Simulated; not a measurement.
The cost of calculations on Al30PO48

The system is a supercell of composition Al30PO48 with a charge of −1 per cell. A run at the HSE06 level (79 atoms, 1×1×1 k mesh) finished in 22 s, on 8 threads of an Intel Xeon 6975P-C (Granite Rapids), building on an earlier run. Every run below took under a minute.

Cell: 79 atoms, edges of 10.361 Å, angles of 55.3°, 8.87 Å³ per atom. Single points with forces, run with an electronic-structure code. Settings: a 1×1×1 k mesh; no spin polarisation. Each run used 8 threads of an Intel Xeon 6975P-C (Granite Rapids).

Method  Basis                         Gap (eV)  Largest force (eV/Å)  Wall time  Notes
PBE     PAW (an earlier set), 420 eV  4.40      0.004                 1.4 s      started from an earlier run
r²SCAN  PAW (an earlier set), 500 eV  5.16      0.274                 4.2 s
HSE06   PAW (an earlier set), 420 eV  6.32      0.447                 22 s       started from an earlier run; also populations and analysis of states

No ratio to PBE is drawn for r²SCAN or HSE06, since the runs differ in settings. From PBE to HSE06 the gap goes from 4.40 to 6.32 eV.

The HSE06 run was launched with:
    dft run input.yaml --threads 8 --pin off --max-ram 18841MiB --backend cpu --events-out ev --progress --plain --runs-dir out

Times are wall-clock times, each measured once on a host shared with other jobs, which makes it rough. The times of the program are those of a development build of December 2026. Gaps lie between the cell's highest filled and lowest empty level on the k mesh. The 1×1×1 mesh is coarse, and a denser one would cost more. Results belong to these settings; their convergence is not shown here.
